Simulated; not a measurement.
BSiH4SeCl at 8 levels of theory: results, times and hardware

BSiH4SeCl (SMILES B[Se][SiH2]Cl) has 8 atoms, and is taken here as neutral and with spin multiplicity 1. A run at the CCSD(T)/def2-TZVPP level (219 basis functions) needed 98 s, on 4 threads of an Arm Neoverse V1. Every run below took under five minutes.

Neighbour distances include: Si–Se 2.28 Å, B–Se 1.91 Å, Si–Cl 2.05 Å, Si–H 1.48 Å. Single points, run with an electronic-structure code. Each run used 4 threads of an Arm Neoverse V1.

Method     Basis                       Energy (hartree)  Correlation energy (hartree)  HOMO–LUMO gap (eV)  Dipole (D)  Wall time  Notes
PBE-D4     def2-TZVPP (219 functions)  −3177.86869       –                             4.31                0.93        2.4 s      also forces
r²SCAN-D4  def2-TZVPP (219 functions)  −3178.52707       –                             4.85                0.95        4.8 s      also forces
PBE0-D4    def2-TZVPP (219 functions)  −3178.02200       –                             6.26                –           3.0 s
ωB97M-V    def2-TZVPP (219 functions)  −3178.41163       –                             10.28               0.97        12 s       also forces
ωB97X-V    def2-TZVPP (219 functions)  −3178.27159       –                             10.60               –           8.0 s
B2PLYP     def2-TZVPP (219 functions)  −3177.95309       –                             –                   –           5.0 s      20 frozen orbitals
MP2        def2-QZVPP (406 functions)  −3176.50420       −1.02564                      –                   –           18 s       20 frozen orbitals
CCSD(T)    def2-TZVPP (219 functions)  −3176.17064       −0.76218                      –                   –           98 s       20 frozen orbitals

At the same numerical settings on the same kind of machine, r²SCAN-D4/def2-TZVPP took about 2.0 times as long as PBE-D4/def2-TZVPP, and ωB97M-V/def2-TZVPP about 5.1 times. No ratio to PBE-D4/def2-TZVPP is drawn for the other higher levels, since the runs differ in settings.

The CCSD(T)/def2-TZVPP run was launched with:
    dft run in.yaml --threads 4 --pin off --events-out ev --progress --plain --max-ram 10444MiB

Times are wall-clock times, each measured once on a shared host, where other jobs can slow it. The program was a development build of December 2026, and later builds may differ in speed. Unless noted, its times include a search for a lower state from other starts. The results hold for the settings shown, and need not be converged.
